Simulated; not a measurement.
# What PBE and r²SCAN cost for NaZrCl3

The system is a crystal of composition NaZrCl3. A run at the r²SCAN level (5 atoms, 6×10×6 k mesh) needed 22 s, on 1 thread of an Intel Xeon 6975P-C (Granite Rapids). Every run below took under a minute.

Starting cell: 5 atoms, space group P2/m, edges of 5.025, 3.427 and 7.382 Å, angles of 90°, 105.3° and 90°, 24.52 Å³ per atom. Relaxation of cell and atoms, computed with an electronic-structure code. Settings: plane waves to 420 eV with PAW; a 4×6×4 k mesh; no spin polarisation. PBE took 15 s on 1 thread of an Intel Xeon 6975P-C (Granite Rapids). Result: relaxed volume 24.43 Å³/atom, no gap.

Another cell: 5 atoms, space group P2/m, edges of 5.043, 3.410 and 7.398 Å, angles of 90°, 105.9° and 90°, 24.47 Å³ per atom. Single point with forces and stress, run with an electronic-structure code. Settings: plane waves to 500 eV with PAW; a 6×10×6 k mesh; no spin polarisation. r²SCAN took 22 s on 1 thread of an Intel Xeon 6975P-C (Granite Rapids). Result: no gap, pressure −0.7 GPa, largest force 0.063 eV/Å.

The r²SCAN run was launched with `dft run input.yaml --threads 1 --pin off --max-ram 2560MiB --backend cpu --events-out ev --progress --plain --runs-dir out`.

Times are wall-clock times, each measured once on a host shared with other jobs, which makes it rough. The times of the program are those of a development build of December 2026. The results hold for the settings shown, and need not be converged.
